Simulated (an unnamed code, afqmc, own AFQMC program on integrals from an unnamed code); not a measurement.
# CrNH2O2: results and run times by method

CrNH2O2 has 6 atoms, and is taken here as neutral and with spin multiplicity 4, which need not be its ground state. A run at the AFQMC/HF/def2-SVP level (83 basis functions) finished in afqmc, on one NVIDIA H100 GPU and 2 threads of an AMD EPYC 7R13 (Zen 3), building on an earlier run.

Neighbour distances: Cr–O 1.58 Å, Cr–N 2.01 Å, N–H 1.02 Å. Single points, computed with the unnamed code. Settings: def2-SVP (83 functions); unrestricted. Each one ran with 1 thread of an AMD EPYC 7R13 (Zen 3).

| Method | Energy (hartree) | Wall time | Notes |
| --- | --- | --- | --- |
| PBE | −1250.13561 | 6.0 s |  |
| r²SCAN | −1250.43753 | 10 s |  |
| B3LYP | −1250.55293 | 5.5 s |  |
| PBE0 | −1250.08360 | 6.0 s |  |
| ωB97M-V | −1250.36934 | 19 s |  |
| B2PLYP | −1250.08098 | 14 s | 12 frozen orbitals |

No ratio to PBE is drawn for the higher levels, because of searches for a lower state.

The geometry is the same as above. Single point, run with afqmc (an in-house AFQMC program). Settings: def2-SVP (83 functions); restricted open-shell; 25 correlated electrons; integrals made beforehand; AFQMC/HF (phaseless, with the HF trial state; statistical error 2.35 millihartree) on one NVIDIA H100 GPU and 2 threads of an AMD EPYC 7R13 (Zen 3). Result: energy −1248.97921 hartree.

Neighbour distances at the start: Cr–O 1.55 Å, Cr–N 1.82 Å, N–H 1.02 Å. Geometry optimisation, run with the unnamed code. Settings: def2-SVP (83 functions); unrestricted. PBE0 took 26 s on one NVIDIA H100 GPU and 1 thread of an AMD EPYC 7R13 (Zen 3). Result: energy −1250.08361 hartree, dipole 6.72 D.

The AFQMC/HF run was launched with `afqmc ham --method phaseless --trial hf --walkers 3500 --populations 20 --least-time 40 --time-step 0.005 --steps-per-block 20 --equilibration-blocks 160 --max-blocks 4000 --target-error 0.0014999999999999998 --factor-cut 1e-05 --start spin_pure --seed 825 --taylor-order 6`.

Each time is the wall time of a single run on a host shared with other jobs, which makes it rough. Other jobs may have used the GPU too. The unnamed code was a development build of December 2026, and later builds may differ in speed. Unless noted, its times include a search for a lower state from other starts. Results belong to these settings; their convergence is not shown here.
